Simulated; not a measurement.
# What SVWN5 and B3LYP cost for C2H6ClGaSi

C2H6ClGaSi has 11 atoms, and is taken here with a charge of −1 and with spin multiplicity 2. A run at the B3LYP-D3(BJ)-ATM/aug-cc-pVDZ level (190 basis functions) took 29 s, on 4 threads of an Arm Neoverse V1. Every run below took under a minute.

Neighbour distances include: Ga–Si 2.41 Å, C–Cl 1.74 Å, Si–C 1.88 Å, C–C 1.33 Å. Single points, computed with an electronic-structure code. Each run used 4 threads of an Arm Neoverse V1.
- SVWN5 (6-31G, 83 functions; unrestricted; no search from other starts): 0.95 s; energy −2747.47477 hartree
- B3LYP-D3(BJ)-ATM (aug-cc-pVDZ, 190 functions; restricted open-shell): 29 s; energy −2754.44050 hartree

No cost ratio is given, since the runs differ in settings.

The B3LYP-D3(BJ)-ATM/aug-cc-pVDZ run was launched with `dft run in.yaml --threads 4 --pin off --events-out ev --progress --plain --max-ram 10444MiB`.

Each time is the wall time of a single run on a shared host, where other jobs can slow it. The times of the program are those of a development build of December 2026. Unless noted, its times include a search for a lower state from other starts. Results belong to these settings; their convergence is not shown here.
